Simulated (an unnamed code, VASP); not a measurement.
# What HSE06 cost for In11Sn2Sb11

The system is an interface cell of composition In11Sn2Sb11. A run at the HSE06 level (24 atoms, 4×3×1 k mesh) finished in 59 s in the unnamed code, on one NVIDIA H100 GPU and 4 threads of an AMD EPYC 7R13 (Zen 3).

Cell: 24 atoms, edges of 4.610, 6.520 and 27.728 Å, angles of 90°. Single point with forces, populations, fields on a grid and analysis of states, computed with the unnamed code. Settings: plane waves to 420 eV with PAW; a 4×3×1 k mesh; no spin polarisation. HSE06 took 59 s on one NVIDIA H100 GPU and 4 threads of an AMD EPYC 7R13 (Zen 3). Result: gap 0.24 eV, largest force 0.105 eV/Å.

The cell is the same as above. Single point with forces, stress and fields on a grid, computed with VASP 6.6.1. Settings: plane waves to 400 eV with PAW (In_d, Sb, Sn_d); a 6×4×1 k mesh; no spin polarisation. PBEsol result: gap 0.03 eV, largest force 0.032 eV/Å.

The HSE06 run was launched with `dft run in.yaml --threads 4 --pin off --max-ram 38950MiB --runs-dir r --events-out ev --progress --plain --backend cuda --devices 0, --max-vram 37GiB`.

Times are wall-clock times, each measured once on a shared host, where other jobs can slow it. Other jobs may have used the GPU too. The unnamed code was a development build of December 2026, and later builds may differ in speed. Gaps lie between the cell's highest filled and lowest empty level on the k mesh. The results hold for the settings shown, and need not be converged.
